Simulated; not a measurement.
# P3 at 10 levels of theory: results, times and hardware

P3 has 3 atoms, and is taken here with a charge of +1 and with spin multiplicity 1. A run at the CCSD(T)/def2-TZVPP level (126 basis functions) finished in 1.5 s, on 4 threads of an Arm Neoverse V1, building on an earlier run.

Neighbour distances: P–P 2.09 Å. Single points, run with an electronic-structure code. Settings: no search from other starts. Each run used 4 threads of an Arm Neoverse V1.

| Method | Basis | Energy (hartree) | Correlation energy (hartree) | HOMO–LUMO gap (eV) | Wall time | Notes |
| --- | --- | --- | --- | --- | --- | --- |
| LDA | def2-TZVP (111 functions) | −1020.03033 | – | 2.76 | 0.35 s | started from an earlier run |
| PBE-D4 | def2-TZVP (111 functions) | −1023.33573 | – | 2.81 | 0.50 s | started from an earlier run |
| r²SCAN-D4 | def2-TZVP (111 functions) | −1023.71156 | – | 3.09 | 1.4 s | started from an earlier run |
| HF | STO-3G (27 functions) | −1010.53776 | – | 11.46 | 0.10 s |  |
| BHLYP-D4 | def2-TZVP (111 functions) | −1023.78861 | – | 6.74 | 0.65 s | started from an earlier run |
| LC-ωPBE | def2-TZVP (111 functions) | −1023.44452 | – | 9.54 | 0.75 s | started from an earlier run |
| r²SCAN0-D4 | def2-TZVP (111 functions) | −1023.69295 | – | 4.93 | 1.4 s | started from an earlier run |
| MP2 | def2-TZVP (111 functions) | −1022.35427 | −0.38470 | – | 0.45 s | 15 frozen orbitals; started from an earlier run |
| RPA@PBE | def2-TZVP (111 functions) | −1022.58552 | −0.65410 | – | 0.95 s | 15 frozen orbitals; started from an earlier run |
| CCSD(T) | def2-TZVPP (126 functions) | −1022.41638 | −0.44665 | – | 1.5 s | 15 frozen orbitals; started from an earlier run |

No ratio to PBE-D4/def2-TZVP is drawn for the higher levels, because of different settings or a start from an earlier run.

The CCSD(T)/def2-TZVPP run was launched with `dft run in.yaml --threads 4 --pin off --events-out ev --progress --plain --max-ram 3916MiB`.

Times are wall-clock times, each measured once on a shared host, where other jobs can slow it. The program was a development build of December 2026, and later builds may differ in speed. The results hold for the settings shown, and need not be converged.
